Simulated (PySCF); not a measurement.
# The cost of calculations on CH11BNOSi2

CH11BNOSi2 (SMILES CO[BH2-]N([SiH3])[SiH3]) has 17 atoms, and is taken here with a charge of −1 and with spin multiplicity 1. An NMR calculation at the PBE0/pcSseg-1 level (171 basis functions) took 9.2 s in PySCF, on 1 thread of an AMD EPYC 9R45 (Zen 5).

Neighbour distances include: Si–N 1.71 Å, C–O 1.37 Å, B–O 1.48 Å, B–N 1.56 Å. NMR calculation, run with PySCF 2.14.0 (with in-house routines). Settings: pcSseg-1 (171 functions); density fitting. PBE0 took 9.2 s on 1 thread of an AMD EPYC 9R45 (Zen 5). Result: mean C shielding 129.1 ppm, mean H shielding 27.36 ppm, HOMO–LUMO gap 6.45 eV.

The geometry is the same as above. Single point with fields on a grid, computed with PySCF 2.14.0 (with in-house routines). Settings: ma-def2-SVP (171 functions); density fitting. ωB97X-D3(BJ) took 8.2 s on 1 thread of an AMD EPYC 9R45 (Zen 5). Result: energy −778.47572 hartree, HOMO–LUMO gap 8.43 eV.

Each time is the wall time of a single run on a host shared with other jobs, which makes it rough. Results belong to these settings; their convergence is not shown here.
